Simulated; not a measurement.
# Timings for AlHS: PBE, CCSD(T) and more

AlHS has 3 atoms, and is taken here as neutral and with spin multiplicity 1. A run at the CCSD(T)/def2-QZVPP level (170 basis functions) finished in 13 s, on 1 thread of an Arm Neoverse V1. Every run below took under five minutes.

Neighbour distances: Al–S 2.00 Å, Al–H 1.57 Å. The geometry need not be a minimum. Single points, run with an electronic-structure code.

| Method | Basis | Energy (hartree) | Correlation energy (hartree) | HOMO–LUMO gap (eV) | Wall time | Hardware | Notes |
| --- | --- | --- | --- | --- | --- | --- | --- |
| PBE | 6-31G (28 functions) | −640.85750 | – | 4.09 | 0.48 s | 1 thread, Arm Neoverse V1 |  |
| revPBE | 6-31G (28 functions) | −641.04388 | – | – | 0.48 s | 1 thread, Arm Neoverse V1 |  |
| r²SCAN | 6-31G (28 functions) | −641.11113 | – | – | 1.2 s | 1 thread, Arm Neoverse V1 |  |
| HF | 6-31G (28 functions) | −639.96526 | – | – | 0.18 s | 1 thread, Arm Neoverse V1 | unrestricted |
| B3LYP | 6-31G (28 functions) | −641.20357 | – | – | 0.51 s | 1 thread, Arm Neoverse V1 |  |
| PBE0 | 6-31G (28 functions) | −640.90830 | – | 5.78 | 0.48 s | 1 thread, Arm Neoverse V1 |  |
| ωB97M-V | 6-31G (28 functions) | −641.12440 | – | 9.46 | 2.4 s | 1 thread, Arm Neoverse V1 |  |
| B2PLYP | 6-31G (28 functions) | −640.87118 | – | – | 0.72 s | 1 thread, Arm Neoverse V1 | 10 frozen orbitals |
| MP2 | STO-3G (19 functions) | −632.79330 | −0.06883 | – | 0.12 s | 1 thread, Arm Neoverse V1 | 10 frozen orbitals; unrestricted |
| RPA@PBE | 6-31G (28 functions) | −640.11883 | −0.17088 | – | 0.72 s | 1 thread, Arm Neoverse V1 | 10 frozen orbitals |
| CCSD(T) | 6-31G (28 functions) | −640.07524 | −0.10998 | – | 0.24 s | 1 thread, Arm Neoverse V1 | 10 frozen orbitals |
| CCSD(T) | def2-QZVPP (170 functions) | −640.37986 | −0.29682 | – | 13 s | 1 thread, Arm Neoverse V1 | 10 frozen orbitals |
| BCCD(T) | 6-31G (28 functions) | −640.07536 | −0.11010 | – | 0.30 s | 1 thread, Arm Neoverse V1 | 10 frozen orbitals |
| CCSDT | 6-31G (28 functions) | −640.08252 | −0.11726 | – | 11 s | 1 thread, Intel Xeon at 2.6 GHz | no frozen orbitals; unrestricted |
| CCSDT(Q) | 6-31G (28 functions) | −640.07637 | −0.11110 | – | 0.84 s | 1 thread, Arm Neoverse V1 | 10 frozen orbitals |
| CCSDTQ | 6-31G (28 functions) | −640.07633 | −0.11106 | – | 7.5 s | 1 thread, Arm Neoverse V1 | 10 frozen orbitals |
| full CI | 6-31G (28 functions) | −640.07623 | – | – | 1.7 min | 1 thread, Arm Neoverse V1 | 10 frozen orbitals |

On like hardware and at like settings, ωB97M-V/6-31G took about 2.1 times as long as r²SCAN/6-31G, CCSDTQ/6-31G about 6.4 times and full CI/6-31G about 86 times. No ratio to r²SCAN/6-31G is drawn for the other higher levels, because of different hardware or settings or a very short run. CCSDTQ/6-31G lies 1.09 millihartree below CCSD(T)/6-31G.

Another geometry was used too. No bond of normal length joins Al, S and H, which come within 3.83 Å. The geometry need not be a minimum. Single points, run with an electronic-structure code. Settings: 6-31G (28 functions). Each one ran with 1 thread of an Intel Xeon at 2.6 GHz.

| Method | Energy (hartree) | Wall time | Notes |
| --- | --- | --- | --- |
| PBE | −640.63423 | 10 s | unrestricted |
| SC-NEVPT2(2,2) | −639.83474 | 1.2 s | frozen core |

No ratio is drawn from the two times, since the runs differ in settings. ⟨S²⟩ of the unrestricted determinant reaches 1.52, against 0.00 for a pure spin state.

The CCSD(T)/def2-QZVPP run was launched with `dft run in.yaml --threads 1 --pin off --events-out ev --progress --plain --max-ram 2393MiB`.

Each time is the wall time of a single run on a host shared with other jobs, which makes it rough. The times of the program are those of a development build of December 2026. Unless noted, its times include a search for a lower state from other starts. Results belong to these settings; their convergence is not shown here.
